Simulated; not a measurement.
# How long does CCSD(T) take for C2H8BIn?

C2H8BIn has 12 atoms, and is taken here as neutral and with spin multiplicity 1. A run at the CCSD(T)/def2-SVP level (108 basis functions) took 13 s, on 2 threads of an Arm Neoverse V1.

Neighbour distances include: In–B 2.54 Å, B–C 1.61 to 1.63 Å, In–H 2.14 Å, C–H 1.10 to 1.11 Å. Single points, computed with an electronic-structure code. Settings: core potential. Each run used 2 threads of an Arm Neoverse V1.

| Method | Basis | Energy (hartree) | Correlation energy (hartree) | HOMO–LUMO gap (eV) | Dipole (D) | Wall time | Notes |
| --- | --- | --- | --- | --- | --- | --- | --- |
| PBE0 | def2-TZVPD (239 functions) | −295.93028 | – | 5.40 | 3.18 | 10 s | also forces |
| MP2 | def2-TZVPP (255 functions) | −295.10703 | −0.77466 | – | – | 7.5 s | 7 frozen orbitals |
| CCSD(T) | def2-SVP (108 functions) | −294.77344 | −0.55876 | – | – | 13 s | 7 frozen orbitals |

No ratio to PBE0/def2-TZVPD is drawn for MP2/def2-TZVPP or CCSD(T)/def2-SVP, since the runs differ in settings.

The CCSD(T)/def2-SVP run was launched with `dft run input.yaml --threads 2 --pin off --max-ram 4350MiB --events-out events.jsonl --progress --plain --runs-dir runs`.

Each time is the wall time of a single run on a host shared with other jobs, which makes it rough. The program was a development build of December 2026, and later builds may differ in speed. Unless noted, its times include a search for a lower state from other starts. The results hold for the settings shown, and need not be converged.
